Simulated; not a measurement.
# CH5FOSn: results and run times by method

CH5FOSn has 9 atoms, and is taken here with a charge of +1 and with spin multiplicity 2. A run at the MP2/def2-SVP level (93 basis functions) took 3.9 s, on 1 thread of an Arm Neoverse V2.

Neighbour distances include: Sn–O 2.26 Å, C–F 1.34 Å, C–O 1.32 Å, Sn–H 1.70 Å. Single points, computed with an electronic-structure code. Settings: def2-SVP (93 functions); unrestricted; core potential. Each run used 1 thread of an Arm Neoverse V2.
- PBE: 5.4 s; energy −429.71623 hartree
- HF: 4.8 s; energy −427.92825 hartree
- B3LYP: 6.6 s; energy −430.01887 hartree
- MP2 (7 frozen orbitals): 3.9 s; energy −428.50430 hartree, correlation energy −0.57605 hartree

No ratio to PBE is drawn for B3LYP or MP2, because of searches for a lower state.

The MP2 run was launched with `dft run input.yaml --threads 1 --pin off --max-ram 3480MiB --events-out events.jsonl --progress --plain --runs-dir runs`.

Times are wall-clock times, each measured once on a host shared with other jobs, which makes it rough. The times of the program are those of a development build of December 2026. Unless noted, its times include a search for a lower state from other starts. The results hold for the settings shown, and need not be converged.
